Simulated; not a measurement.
The cost of calculations on C2H6BLi

C2H6BLi has 10 atoms, and is taken here as neutral and with spin multiplicity 1. A run at the CCSD(T)/def2-TZVPP level (196 basis functions) finished in 50 s, on 2 threads of an Arm Neoverse V2.

Neighbour distances include: B–C 1.46 to 1.58 Å, Li–C 1.96 Å, Li–B 2.06 Å, C–H 1.09 to 1.10 Å. Single points, run with an electronic-structure code. Settings: def2-TZVPP (196 functions). Each one ran with 2 threads of an Arm Neoverse V2.

Method     Energy (hartree)  Correlation energy (hartree)  HOMO–LUMO gap (eV)  Wall time  Notes
PBE-D4     −112.05563        –                             –                   2.2 s
r²SCAN-D4  −112.16277        –                             –                   4.1 s
B3LYP-D4   −112.26642        –                             –                   2.6 s
PBE0-D4    −112.08193        –                             4.56                2.6 s
ωB97M-V    −112.16087        –                             –                   9.0 s
CCSD(T)    −111.96993        −0.57490                      –                   50 s       3 frozen orbitals

On like hardware and at like settings, r²SCAN-D4 took about 1.9 times as long as PBE-D4, ωB97M-V about 4.1 times and CCSD(T) about 22 times.

The CCSD(T) run was launched with:
    dft run in.yaml --threads 2 --pin off --events-out ev --progress --plain --max-ram 4352MiB

Each time is the wall time of a single run on a host shared with other jobs, which makes it rough. The program was a development build of December 2026, and later builds may differ in speed. Unless noted, its times include a search for a lower state from other starts. Results belong to these settings; their convergence is not shown here.
